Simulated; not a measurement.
# The cost of calculations on InGa47O72

The system is a supercell of composition InGa47O72. A run at the HSE06 level (120 atoms, 1×1×1 shifted k mesh) took 55 s, on one NVIDIA GB200 GPU and 8 threads of an Arm Neoverse V2. Every run below took under a minute.

Cell: 120 atoms, edges of 12.277, 9.142 and 11.621 Å, angles of 90°, 103.7° and 90°, 10.56 Å³ per atom. Single point with forces, populations and analysis of states, run with an electronic-structure code. Settings: plane waves to 420 eV with PAW; a 1×1×1 shifted k mesh; no spin polarisation; symmetry off. HSE06 took 55 s on one NVIDIA GB200 GPU and 8 threads of an Arm Neoverse V2. Result: gap 5.06 eV, largest force 0.217 eV/Å.

Starting cell: 120 atoms, edges of 12.277, 9.142 and 11.621 Å, angles of 90°, 103.7° and 90°, 10.56 Å³ per atom. Its atoms' positions may differ from those above. Relaxation of the atoms, computed with an electronic-structure code. Further output: populations. Settings: plane waves to 420 eV with PAW; a 1×1×1 shifted k mesh; no spin polarisation; symmetry off. PBEsol took 6.7 s on one NVIDIA GB200 GPU and 8 threads of an Arm Neoverse V2. Result: gap 3.19 eV.

The HSE06 run was launched with `dft run in.yaml --threads 8 --pin off --max-ram 118750MiB --runs-dir r --events-out ev --progress --plain --backend cuda --devices 0, --max-vram 170GiB`.

Times are wall-clock times, each measured once on a shared host, where other jobs can slow it. Other jobs may have used the GPU too. The times of the program are those of a development build of December 2026. Gaps lie between the cell's highest filled and lowest empty level on the k mesh. The results hold for the settings shown, and need not be converged.
